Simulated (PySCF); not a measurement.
# Si2PH6Cl at 2 levels of theory: results, times and hardware

Si2PH6Cl (SMILES [SiH3]P[SiH2]Cl) has 10 atoms, and is taken here as neutral and with spin multiplicity 1. An NMR calculation at the PBE0/pcSseg-2 level (256 basis functions) took 34 s in PySCF, on 1 thread of an Arm Neoverse V2. Every run below took under a minute.

Neighbour distances: Si–Cl 2.08 Å, Si–P 2.25 to 2.27 Å, P–H 1.43 Å, Si–H 1.49 to 1.50 Å. NMR calculation with field gradients and fields on a grid, computed with PySCF 2.14.0 (with in-house routines). Settings: pcSseg-2 (256 functions); density fitting. PBE0 took 34 s on 1 thread of an Arm Neoverse V2. Result: mean H shielding 27.03 ppm, HOMO–LUMO gap 7.05 eV.

Another geometry was used too. Neighbour distances: Si–Cl 2.01 Å, Si–P 2.23 to 2.24 Å, P–H 1.38 Å, Si–H 1.46 to 1.47 Å. Single point with forces, run with PySCF 2.14.0. Settings: def2-mTZVP (106 functions); density fitting with def2-universal-jkfit. HF took 11 s on 1 thread of an Intel Xeon at 2.5 GHz (Skylake/Cascade Lake). Result: energy −1381.65602 hartree, HOMO–LUMO gap 12.75 eV, dipole 2.05 D.

Times are wall-clock times, each measured once on a host shared with other jobs, which makes it rough. Results belong to these settings; their convergence is not shown here.
